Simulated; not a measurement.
# What PBE and CCSD(T) cost for CH4AlBSi

CH4AlBSi has 8 atoms, and is taken here as neutral and with spin multiplicity 1. A run at the CCSD(T)/def2-TZVPP level (202 basis functions) needed 48 s, on 2 threads of an Arm Neoverse V1.

Neighbour distances include: Si–C 1.71 Å, Al–C 1.92 Å, Al–B 2.06 Å, Si–H 1.48 Å. Single points, computed with an electronic-structure code. Settings: def2-TZVPP (202 functions). Each run used 2 threads of an Arm Neoverse V1.

| Method | Energy (hartree) | Correlation energy (hartree) | HOMO–LUMO gap (eV) | Wall time | Notes |
| --- | --- | --- | --- | --- | --- |
| PBE-D4 | −596.75946 | – | – | 2.8 s |  |
| r²SCAN-D4 | −597.03729 | – | – | 4.9 s |  |
| B3LYP-D4 | −597.20088 | – | – | 3.0 s |  |
| PBE0-D4 | −596.81351 | – | 2.02 | 3.3 s |  |
| ωB97M-V | −597.05798 | – | – | 11 s |  |
| CCSD(T) | −596.09760 | −0.51679 | – | 48 s | 12 frozen orbitals |

At the same numerical settings on the same kind of machine, r²SCAN-D4 took about 1.7 times as long as PBE-D4, ωB97M-V about 3.9 times and CCSD(T) about 17 times.

The CCSD(T) run was launched with `dft run in.yaml --threads 2 --pin off --events-out ev --progress --plain --max-ram 4352MiB`.

Times are wall-clock times, each measured once on a shared host, where other jobs can slow it. The program was a development build of December 2026, and later builds may differ in speed. Unless noted, its times include a search for a lower state from other starts. The results hold for the settings shown, and need not be converged.
